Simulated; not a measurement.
# CH4OSe: results and run times by method

CH4OSe (SMILES CO[SeH]) has 7 atoms, and is taken here as neutral and with spin multiplicity 1. A run at the CCSD(T)/def2-TZVPP level (166 basis functions) took 66 s, on 2 threads of an Arm Neoverse V1. Every run below took under five minutes.

Neighbour distances: Se–O 1.79 Å, C–O 1.41 Å, Se–H 1.48 Å, C–H 1.09 to 1.10 Å. Single points, run with an electronic-structure code. Settings: def2-TZVPP (166 functions). Hardware for each run: 2 threads of an Arm Neoverse V1.
- PBE-D4: 1.9 s; energy −2516.80784 hartree
- r²SCAN-D4: 4.7 s; energy −2517.22419 hartree
- B3LYP-D4: 2.9 s; energy −2517.34676 hartree
- PBE0-D4: 2.9 s; energy −2516.88660 hartree, HOMO–LUMO gap 5.67 eV
- ωB97M-V: 10 s; energy −2517.11372 hartree
- CCSD(T) (11 frozen orbitals): 66 s; energy −2515.64895 hartree, correlation energy −0.74067 hartree

With matching settings and hardware, r²SCAN-D4 took about 2.4 times as long as PBE-D4, ωB97M-V about 5.2 times and CCSD(T) about 35 times.

The CCSD(T) run was launched with `dft run in.yaml --threads 2 --pin off --events-out ev --progress --plain --max-ram 4352MiB`.

Times are wall-clock times, each measured once on a shared host, where other jobs can slow it. The times of the program are those of a development build of December 2026. Unless noted, its times include a search for a lower state from other starts. The results hold for the settings shown, and need not be converged.
